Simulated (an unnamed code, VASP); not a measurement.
# NaBrF4: PBEsol and r²SCAN

The system is a crystal of composition NaBrF4. A relaxation of cell and atoms at the r²SCAN+rVV10 level (6 atoms, 6×6×6 k mesh) finished in 2.4 min in the unnamed code, on 2 threads of an Arm Neoverse V2.

Starting cell: 6 atoms, space group C2/m, edges of 5.241, 5.241 and 6.155 Å, angles of 125.5°, 125.5° and 43°, 15.00 Å³ per atom. Relaxation of cell and atoms, run with the unnamed code. Settings: plane waves to 500 eV with PAW; a 6×6×6 k mesh; no spin polarisation. r²SCAN+rVV10 took 2.4 min on 2 threads of an Arm Neoverse V2. Result: relaxed volume 13.01 Å³/atom, gap 0.47 eV.

The cell is the same as at the start above. Single point with forces and stress, computed with VASP 6.6.1. Settings: plane waves to 600 eV with PAW (Br, F, Na_pv); an 8×8×4 k mesh; no spin polarisation; PBEsol. Result: gap 0.21 eV, pressure −0.1 GPa, largest force 0.054 eV/Å.

The r²SCAN+rVV10 run was launched with `dft run input.yaml --threads 2 --pin off --max-ram 2211MiB --backend cpu --events-out ev --progress --plain --runs-dir out`.

Each time is the wall time of a single run on a host shared with other jobs, which makes it rough. The times of the unnamed code are those of a development build of December 2026. Gaps are read on the k mesh, which can miss the band edges. The results hold for the settings shown, and need not be converged.
